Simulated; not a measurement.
# The cost of calculations on Ti3RuSi4

The system is a crystal of composition Ti3RuSi4. A relaxation of cell and atoms at the r²SCAN level (16 atoms, 6×6×6 k mesh) took 13 min, on 2 threads of a virtual AMD Turin (Zen 5).

Starting cell: 16 atoms, space group Cmmm, edges of 5.597, 5.597 and 7.169 Å, angles of 90°, 90° and 95.9°, 13.96 Å³ per atom. Relaxation of cell and atoms, computed with an electronic-structure code. Settings: plane waves to 500 eV with PAW; a 6×6×6 k mesh; no spin polarisation. r²SCAN took 13 min on 2 threads of a virtual AMD Turin (Zen 5). Result: relaxed volume 14.53 Å³/atom, no gap.

Starting cell: 16 atoms, space group Cmmm, edges of 5.641, 5.641 and 7.190 Å, angles of 90°, 90° and 96.4°, 14.21 Å³ per atom. Relaxation of cell and atoms, run with an electronic-structure code. Settings: plane waves to 420 eV with PAW; a 6×6×6 k mesh; no spin polarisation. PBE took 10 min on 2 threads of an Intel Xeon at 2.7 GHz. Result: relaxed volume 14.68 Å³/atom, no gap.

The r²SCAN run was launched with `dft run input.yaml --threads 2 --pin off --max-ram 5120MiB --backend cpu --events-out ev --progress --plain --runs-dir out`.

Each time is the wall time of a single run on a shared host, where other jobs can slow it. The times of the program are those of a development build of December 2026. The results hold for the settings shown, and need not be converged.
